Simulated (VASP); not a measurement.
# Timings for Zn6Se2S4: PBEsol and HSE06

The system is an interface cell of composition Zn6Se2S4. A run at the HSE06 level (12 atoms, 4×3×1 k mesh) finished in 31 min in VASP, with 1 MPI rank on an Intel Xeon.

Cell: 12 atoms, edges of 3.983, 5.633 and 11.304 Å, angles of 90°. Single points with forces and stress, computed with VASP 6.6.1. Settings: plane waves to 400 eV with PAW (S, Se, Zn); no spin polarisation. Each run used 1 MPI rank on an Intel Xeon.

| Method | k mesh | Gap (eV) | Largest force (eV/Å) | Wall time | Notes |
| --- | --- | --- | --- | --- | --- |
| PBEsol | 6×4×2 | 1.36 | 0.007 | 4.5 min |  |
| HSE06 | 4×3×1 | 2.67 | 0.054 | 31 min | PRECFOCK = Fast |

No ratio is drawn from the two times, since the runs differ in settings. The time of HSE06 includes a first step with PBE, which took 61 s.

Each step of the HSE06 run was launched with `mpirun -np 1 vasp_std > vasp.out`.

Times are wall-clock times, each measured once on a shared host, where other jobs can slow it. Gaps lie between the cell's highest filled and lowest empty level on the k mesh. The results hold for the settings shown, and need not be converged.
